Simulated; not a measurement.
# C2H4F2O2 at 11 levels of theory: results, times and hardware

C2H4F2O2 (SMILES OC(F)OCF) has 10 atoms, and is taken here as neutral and with spin multiplicity 1. A run at the CCSD(T)/def2-TZVPP level (242 basis functions) finished in 3.5 min, on 4 threads of an Arm Neoverse V2.

Neighbour distances: C–F 1.36 to 1.37 Å, C–O 1.36 to 1.39 Å, O–H 0.97 Å, C–H 1.09 Å. Single points, computed with an electronic-structure code. Each one ran with 4 threads of an Arm Neoverse V2.

| Method | Basis | Energy (hartree) | Correlation energy (hartree) | HOMO–LUMO gap (eV) | Dipole (D) | Wall time | Notes |
| --- | --- | --- | --- | --- | --- | --- | --- |
| LDA | def2-TZVPP (242 functions) | −425.89299 | – | 7.74 | – | 0.95 s |  |
| revPBE-D4 | def2-TZVPP (242 functions) | −428.81749 | – | 7.65 | – | 1.6 s |  |
| B97M-V | def2-TZVPP (242 functions) | −428.81894 | – | 8.50 | – | 7.0 s |  |
| r²SCAN-D4 | def2-TZVPP (242 functions) | −428.74181 | – | 8.84 | 2.22 | 3.6 s | also forces |
| BHLYP-D4 | def2-TZVPP (242 functions) | −428.75027 | – | 12.67 | – | 2.3 s |  |
| HSE06-D4 | def2-TZVPP (242 functions) | −428.48573 | – | 9.55 | – | 2.4 s |  |
| PBE0-D4 | def2-TZVPP (242 functions) | −428.50481 | – | 10.33 | – | 2.2 s |  |
| B2PLYP | def2-TZVPP (242 functions) | −428.66912 | – | – | – | 4.2 s | 6 frozen orbitals |
| MP2 | def2-QZVPP (462 functions) | −428.28481 | −1.41008 | – | – | 19 s | 6 frozen orbitals |
| RPA@PBE | def2-TZVPP (242 functions) | −428.77137 | −1.99079 | – | – | 5.5 s | 6 frozen orbitals |
| CCSD(T) | def2-TZVPP (242 functions) | −428.22104 | −1.36524 | – | – | 3.5 min | 6 frozen orbitals |

With matching settings and hardware, B2PLYP/def2-TZVPP took about 2.6 times as long as revPBE-D4/def2-TZVPP, RPA@PBE/def2-TZVPP about 3.4 times and CCSD(T)/def2-TZVPP about 130 times. No ratio to revPBE-D4/def2-TZVPP is drawn for r²SCAN-D4/def2-TZVPP or MP2/def2-QZVPP, since the runs differ in settings.

The CCSD(T)/def2-TZVPP run was launched with `dft run in.yaml --threads 4 --pin off --events-out ev --progress --plain --max-ram 10444MiB`.

Times are wall-clock times, each measured once on a host shared with other jobs, which makes it rough. The times of the program are those of a development build of December 2026. Unless noted, its times include a search for a lower state from other starts. The results hold for the settings shown, and need not be converged.
